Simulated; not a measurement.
# Timings for Zn47GeO48: PBE, HSE06 and more

The system is a supercell of composition Zn47GeO48 with a charge of +1 per cell. A run at the HSE06 level (96 atoms, 1×1×1 k mesh) finished in 74 s, on one NVIDIA H100 GPU and 4 threads of an AMD EPYC 7R13 (Zen 3), building on an earlier run.

Cell: 96 atoms, edges of 11.362, 11.362 and 10.588 Å, angles of 90°, 90° and 120°, 12.33 Å³ per atom. Single points with forces, computed with an electronic-structure code. Settings: spin-polarised; total moment held. Each one ran with one NVIDIA H100 GPU and 4 threads of an AMD EPYC 7R13 (Zen 3).
- PBE (plane waves to 420 eV with PAW (an earlier set); 2×2×2 shifted mesh; started from an earlier run; also populations, field gradients and analysis of states): 46 s; no gap, largest force 0.101 eV/Å, net moment 1.00 μB
- r²SCAN (plane waves to 500 eV with PAW (an earlier set); 1×1×1 mesh): 10 s; gap 0.04 eV, largest force 0.372 eV/Å, net moment 1.00 μB
- HSE06 (plane waves to 420 eV with PAW (an earlier set); 1×1×1 mesh; started from an earlier run; also populations, field gradients and analysis of states): 74 s; gap 0.24 eV, largest force 0.556 eV/Å, net moment 1.00 μB

No ratio to PBE is drawn for r²SCAN or HSE06, since the runs differ in settings. At one k point in this cell, the results of HSE06 may be off.

Times are wall-clock times, each measured once on a shared host, where other jobs can slow it. Other jobs may have used the GPU too. The program was a development build of December 2026, and later builds may differ in speed. With spin, its times can include a search for a lower state. Gaps lie between the cell's highest filled and lowest empty level on the k mesh. The results hold for the settings shown, and need not be converged.
